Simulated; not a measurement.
# Timings for InSi2H5: HF and r²SCAN

InSi2H5 (SMILES [SiH][InH][SiH3]) has 8 atoms, and is taken here as neutral and with spin multiplicity 3, which need not be its ground state. A run at the r²SCAN-D4/def2-SVP level (87 basis functions) took 1.4 s, on 2 threads of an Intel Xeon 6975P-C (Granite Rapids).

Neighbour distances: In–Si 2.62 to 2.73 Å, In–H 1.89 Å, Si–H 1.48 to 1.53 Å. Single points, run with an electronic-structure code. Settings: unrestricted. Each one ran with 2 threads of an Intel Xeon 6975P-C (Granite Rapids).

| Method | Basis | Energy (hartree) | Wall time | Notes |
| --- | --- | --- | --- | --- |
| r²SCAN-D4 | def2-SVP (87 functions) | −771.84015 | 1.4 s | no search from other starts; core potential |
| HF | STO-3G (50 functions) | −6256.87942 | 0.70 s |  |

No ratio is drawn from the two times, since the runs differ in settings.

The r²SCAN-D4/def2-SVP run was launched with `dft run input.yaml --threads 2 --pin off --max-ram 4350MiB --events-out events.jsonl --progress --plain --runs-dir runs`.

Each time is the wall time of a single run on a host shared with other jobs, which makes it rough. The program was a development build of December 2026, and later builds may differ in speed. Unless noted, its times include a search for a lower state from other starts. Results belong to these settings; their convergence is not shown here.
